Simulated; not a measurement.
What PBE and RPA@PBE cost for AsTe2

AsTe2 has 3 atoms, and is taken here with a charge of +1 and with spin multiplicity 3, which need not be its ground state. A run at the RPA@PBE/def2-TZVP level (148 basis functions) took 5.0 s, on 4 threads of an Arm Neoverse V1, building on an earlier run. Every run below took under a minute.

Neighbour distances: Te–Te 2.65 Å, As–Te 2.58 Å. Single points, computed with an electronic-structure code. Settings: unrestricted; no search from other starts. Each run used 4 threads of an Arm Neoverse V1.

Method     Basis                      Energy (hartree)  Correlation energy (hartree)  Wall time  Notes
PBE-D4     def2-TZVP (148 functions)  −2771.37074       –                             2.5 s      core potential; started from an earlier run
r²SCAN-D4  def2-TZVP (148 functions)  −2771.90566       –                             6.0 s      core potential; started from an earlier run
HF         STO-3G (72 functions)      −15303.42777      –                             1.1 s
B3LYP-D4   def2-TZVP (148 functions)  −2771.92392       –                             4.2 s      core potential; started from an earlier run
HSE06-D4   def2-TZVP (148 functions)  −2771.45851       –                             4.2 s      core potential; started from an earlier run
ωB97M-V    def2-TZVP (148 functions)  −2771.51488       –                             14 s       core potential; started from an earlier run
PBE-QIDH   def2-TZVP (148 functions)  −2770.79507       –                             7.0 s      17 frozen orbitals; core potential; started from an earlier run
MP2        def2-TZVP (148 functions)  −2769.13726       −1.13236                      3.9 s      17 frozen orbitals; core potential; started from an earlier run
RPA@PBE    def2-TZVP (148 functions)  −2769.42499       −1.46775                      5.0 s      17 frozen orbitals; core potential; started from an earlier run

No ratio to PBE-D4/def2-TZVP is drawn for the higher levels, because of a start from an earlier run.

The RPA@PBE/def2-TZVP run was launched with:
    dft run in.yaml --threads 4 --pin off --events-out ev --progress --plain --max-ram 3916MiB

Each time is the wall time of a single run on a host shared with other jobs, which makes it rough. The times of the program are those of a development build of December 2026. The results hold for the settings shown, and need not be converged.
